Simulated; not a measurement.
# MoSi47C48 at 2 levels of theory: results, times and hardware

The system is a supercell of composition MoSi47C48 with a charge of +2 per cell. A run at the HSE06 level (96 atoms, 1×1×1 shifted k mesh) needed 16 s, on one NVIDIA GB200 GPU and 8 threads of an Arm Neoverse V2. Every run below took under a minute.

Cell: 96 atoms, edges of 9.234, 10.663 and 10.076 Å, angles of 90°, 10.33 Å³ per atom. Single point with forces, populations and analysis of states, run with an electronic-structure code. Settings: plane waves to 420 eV with PAW; a 1×1×1 shifted k mesh; no spin polarisation; symmetry off. HSE06 took 16 s on one NVIDIA GB200 GPU and 8 threads of an Arm Neoverse V2. Result: largest force 0.289 eV/Å.

At one k point in this cell, the results of HSE06 may be off.

Starting cell: 96 atoms, edges of 9.234, 10.663 and 10.076 Å, angles of 90°, 10.33 Å³ per atom. Its atoms' positions may differ from those above. Relaxation of the atoms, run with an electronic-structure code. Further output: populations. Settings: plane waves to 420 eV with PAW; a 1×1×1 shifted k mesh; no spin polarisation; symmetry off. PBEsol took 5.0 s on one NVIDIA GB200 GPU and 8 threads of an Arm Neoverse V2. Result: gap 1.05 eV.

The HSE06 run was launched with `dft run in.yaml --threads 8 --pin off --max-ram 118750MiB --runs-dir r --events-out ev --progress --plain --backend cuda --devices 0, --max-vram 170GiB`.

Each time is the wall time of a single run on a shared host, where other jobs can slow it. Other jobs may have used the GPU too. The times of the program are those of a development build of December 2026. Gaps lie between the cell's highest filled and lowest empty level on the k mesh. The results hold for the settings shown, and need not be converged.
